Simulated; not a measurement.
Pt3H6 at 7 levels of theory: results, times and hardware

Pt3H6 has 9 atoms, and is taken here as neutral and with spin multiplicity 3, which need not be its ground state. A run at the RPA@PBE/def2-TZVP level (156 basis functions) needed 10 s, on 4 threads of an Arm Neoverse V1, building on an earlier run. Every run below took under a minute.

Neighbour distances: Pt–Pt 2.61 to 2.71 Å, Pt–H 1.54 to 1.89 Å. Single points, run with an electronic-structure code. Settings: def2-TZVP (156 functions); unrestricted; no search from other starts; core potential; started from an earlier run. Hardware for each run: 4 threads of an Arm Neoverse V1.

Method     Energy (hartree)  Correlation energy (hartree)  Wall time  Notes
PBE-D4     −361.80252        –                             4.1 s
revPBE-D4  −361.94967        –                             4.6 s
r²SCAN-D4  −361.82465        –                             11 s
B3LYP-D4   −361.79000        –                             8.0 s
BHLYP-D4   −361.16108        –                             9.0 s
PBE0-D4    −361.61534        –                             7.5 s
RPA@PBE    −360.52053        −1.96879                      10 s       no frozen orbitals

No ratio to PBE-D4 is drawn for the higher levels, because of a start from an earlier run.

The RPA@PBE run was launched with:
    dft run in.yaml --threads 4 --pin off --events-out ev --progress --plain --max-ram 3916MiB

Times are wall-clock times, each measured once on a host shared with other jobs, which makes it rough. The times of the program are those of a development build of December 2026. Results belong to these settings; their convergence is not shown here.
